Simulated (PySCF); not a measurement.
The cost of calculations on LaH5S3O

LaH5S3O has 10 atoms, and is taken here as neutral and with spin multiplicity 1. A run at the B3LYP level (125 basis functions) took 9.2 s in PySCF, on 2 threads of an Arm Neoverse V1, building on an earlier run. Every run below took under ten seconds.

Neighbour distances include: La–S 2.73 to 2.79 Å, La–O 2.54 Å, La–H 2.80 Å, S–H 1.35 Å. Single points with forces, computed with PySCF 2.14.0. Settings: La def2-SVP with ECP46, S def2-SVP, H def2-SVP, O def2-SVP (125 functions); density fitting; started from an earlier run. Each one ran with 2 threads of an Arm Neoverse V1.

Method  Energy (hartree)  HOMO–LUMO gap (eV)  Dipole (D)  Wall time
PBE     −1303.56464       3.53                4.26        9.6 s
B3LYP   −1304.21492       4.82                4.39        9.2 s

No cost ratio is given, because of a start from an earlier run.

The B3LYP run was launched with:
    OMP_NUM_THREADS=2 python run.py

Times are wall-clock times, each measured once on a host shared with other jobs, which makes it rough. Results belong to these settings; their convergence is not shown here.
